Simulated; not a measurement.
# The cost of calculations on AlSi2H2F2

AlSi2H2F2 has 7 atoms, and is taken here as neutral and with spin multiplicity 2. A run at the r²SCAN-D4/def2-SVP level (92 basis functions) took 5.7 s, on 2 threads of an Intel Xeon Platinum 8259CL (Cascade Lake).

Neighbour distances include: Si–Si 2.26 Å, Al–Si 2.48 to 2.90 Å, Al–F 1.66 to 1.67 Å, Si–H 1.49 Å. Single points, computed with an electronic-structure code. Settings: unrestricted. Each one ran with 2 threads of an Intel Xeon Platinum 8259CL (Cascade Lake).

| Method | Basis | Energy (hartree) | Wall time | Notes |
| --- | --- | --- | --- | --- |
| r²SCAN-D4 | def2-SVP (92 functions) | −1021.73852 | 5.7 s | no search from other starts |
| HF | STO-3G (39 functions) | −1007.36015 | 2.1 s |  |

No ratio is drawn from the two times, since the runs differ in settings.

The r²SCAN-D4/def2-SVP run was launched with `dft run input.yaml --threads 2 --pin off --max-ram 4350MiB --events-out events.jsonl --progress --plain --runs-dir runs`.

Times are wall-clock times, each measured once on a host shared with other jobs, which makes it rough. The times of the program are those of a development build of December 2026. Unless noted, its times include a search for a lower state from other starts. The results hold for the settings shown, and need not be converged.
